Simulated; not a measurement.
# How long does r²SCAN take for B2H2Cl2F2?

B2H2Cl2F2 (SMILES ClBCl.FBF) has 8 atoms, and is taken here as neutral and with spin multiplicity 1. A run at the r²SCAN-D4/def2-SVP level (102 basis functions) needed 1.8 s, on 2 threads of an Arm Neoverse V2. Every run below took under ten seconds.

Neighbour distances: B–Cl 1.68 to 1.72 Å, B–F 1.32 Å, B–H 1.17 Å. No bond of normal length joins BHF2 and BHCl2, which come within 2.46 Å. Single points, run with an electronic-structure code. Each run used 2 threads of an Arm Neoverse V2.
- r²SCAN-D4 (def2-SVP, 102 functions; no search from other starts): 1.8 s; energy −1170.50662 hartree, HOMO–LUMO gap 5.76 eV
- HF (STO-3G, 40 functions): 0.14 s; energy −1155.30265 hartree

No ratio is drawn from the two times, since the runs differ in settings.

The r²SCAN-D4/def2-SVP run was launched with `dft run input.yaml --threads 2 --pin off --max-ram 5220MiB --events-out events.jsonl --progress --plain --runs-dir runs`.

Each time is the wall time of a single run on a shared host, where other jobs can slow it. The times of the program are those of a development build of December 2026. Unless noted, its times include a search for a lower state from other starts. Results belong to these settings; their convergence is not shown here.
